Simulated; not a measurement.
Si2NH7OF2 at 12 levels of theory: results, times and hardware

Si2NH7OF2 has 13 atoms, and is taken here as neutral and with spin multiplicity 1. A run at the CCSD(T)/def2-TZVPP level (306 basis functions) needed 7.5 s, on one NVIDIA H100 GPU and 4 threads of an AMD EPYC 7R13 (Zen 3). Every run below took under ten seconds.

Neighbour distances include: Si–F 1.60 to 1.62 Å, Si–O 1.65 to 2.02 Å, Si–N 1.83 Å, Si–H 1.47 to 1.49 Å. The geometry comes from a search for a transition state. Single points, run with an electronic-structure code.

Method     Basis                       Energy (hartree)  Correlation energy (hartree)  HOMO–LUMO gap (eV)  Wall time  Hardware                                            Notes
BLYP-D4    def2-TZVPP (306 functions)  −913.17382        –                             –                   1.2 s      1 × NVIDIA H100 + 4 threads, AMD EPYC 7R13 (Zen 3)
PBE-D4     def2-TZVPP (306 functions)  −912.57580        –                             –                   1.2 s      1 × NVIDIA H100 + 4 threads, AMD EPYC 7R13 (Zen 3)
B97M-V     def2-TZVPP (306 functions)  −912.95775        –                             –                   2.8 s      1 × NVIDIA H100 + 4 threads, AMD EPYC 7R13 (Zen 3)
r²SCAN-D4  def2-TZVPP (306 functions)  −913.01855        –                             –                   1.4 s      1 × NVIDIA H100 + 4 threads, AMD EPYC 7R13 (Zen 3)
HF         STO-3G (45 functions)       −898.95574        –                             –                   0.15 s     4 threads, AMD EPYC 7R13 (Zen 3)
B3LYP-D4   def2-TZVPP (306 functions)  −913.27841        –                             –                   2.4 s      1 × NVIDIA H100 + 4 threads, AMD EPYC 7R13 (Zen 3)
PBE0-D4    def2-TZVPP (306 functions)  −912.63777        –                             8.78                2.2 s      1 × NVIDIA H100 + 4 threads, AMD EPYC 7R13 (Zen 3)
ωB97M-V    def2-TZVPP (306 functions)  −913.07369        –                             –                   3.9 s      1 × NVIDIA H100 + 4 threads, AMD EPYC 7R13 (Zen 3)
B2PLYP     def2-TZVPP (306 functions)  −912.77851        –                             –                   3.1 s      1 × NVIDIA H100 + 4 threads, AMD EPYC 7R13 (Zen 3)  14 frozen orbitals
MP2        def2-QZVPP (578 functions)  −911.85863        −1.34090                      –                   4.1 s      1 × NVIDIA H100 + 4 threads, AMD EPYC 7R13 (Zen 3)  14 frozen orbitals
RPA@PBE    def2-TZVPP (306 functions)  −912.35642        −1.96047                      –                   3.4 s      1 × NVIDIA H100 + 4 threads, AMD EPYC 7R13 (Zen 3)  14 frozen orbitals
CCSD(T)    def2-TZVPP (306 functions)  −911.79537        −1.31246                      –                   7.5 s      1 × NVIDIA H100 + 4 threads, AMD EPYC 7R13 (Zen 3)  14 frozen orbitals

No ratio to PBE-D4/def2-TZVPP is drawn for the higher levels, because of different settings or a GPU on a shared host.

The CCSD(T)/def2-TZVPP run was launched with:
    dft run in.yaml --threads 4 --pin off --events-out ev --progress --plain --max-ram 46080MiB --backend cuda --devices 0, --max-vram 37GiB

Times are wall-clock times, each measured once on a shared host, where other jobs can slow it. Other jobs may have used the GPU too. The times of the program are those of a development build of December 2026. Unless noted, its times include a search for a lower state from other starts. The results hold for the settings shown, and need not be converged.
